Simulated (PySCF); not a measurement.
# Timings for C6H15OP: ωB97X-D and PBE0

C6H15OP (SMILES CCC(C)[PH](=O)CC) has 23 atoms, and is taken here as neutral and with spin multiplicity 1. An NMR calculation at the PBE0/pcSseg-1 level (218 basis functions) finished in 38 s in PySCF, on 1 thread of an Arm Neoverse V2. Every run below took under a minute.

Neighbour distances include: P–O 1.50 Å, C–P 1.82 to 1.84 Å, C–C 1.52 to 1.53 Å, P–H 1.43 Å. NMR calculations, computed with PySCF 2.14.0 (with in-house routines). Settings: pcSseg-1 (218 functions); density fitting. Each run used 1 thread of an Arm Neoverse V2.

| Method | Mean C shielding (ppm) | Mean H shielding (ppm) | HOMO–LUMO gap (eV) | Wall time | Notes |
| --- | --- | --- | --- | --- | --- |
| PBE0 | 163.6 | 29.61 | 8.69 | 38 s | continuum solvent, chloroform; also field gradients |
| ωB97X-D | 163.5 | 29.81 | 12.01 | 44 s |  |

No ratio is drawn from the two times, since the runs differ in settings.

Each time is the wall time of a single run on a shared host, where other jobs can slow it. Results belong to these settings; their convergence is not shown here.
